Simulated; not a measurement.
The cost of calculations on C4H4F2

C4H4F2 has 10 atoms, and is taken here with a charge of +1 and with spin multiplicity 2. A run at the B3LYP/6-31G* level (98 basis functions) needed 20 s, on 1 thread of an Arm Neoverse V2. Every run below took under a minute.

Neighbour distances: C–F 1.35 Å, C–C 1.33 to 1.55 Å, C–H 1.08 to 1.09 Å. Single points, computed with an electronic-structure code. Settings: unrestricted. Each one ran with 1 thread of an Arm Neoverse V2.

Method  Basis                  Energy (hartree)  Wall time
HF      3-21G (62 functions)   −350.32925        1.2 s
B3LYP   6-31G* (98 functions)  −354.07199        20 s

No cost ratio is given, since the runs differ in settings.

The B3LYP/6-31G* run was launched with:
    dft run input.yaml --threads 1 --pin off --max-ram 2610MiB --events-out events.jsonl --progress --plain --runs-dir runs

Times are wall-clock times, each measured once on a host shared with other jobs, which makes it rough. The times of the program are those of a development build of December 2026. Unless noted, its times include a search for a lower state from other starts. Results belong to these settings; their convergence is not shown here.
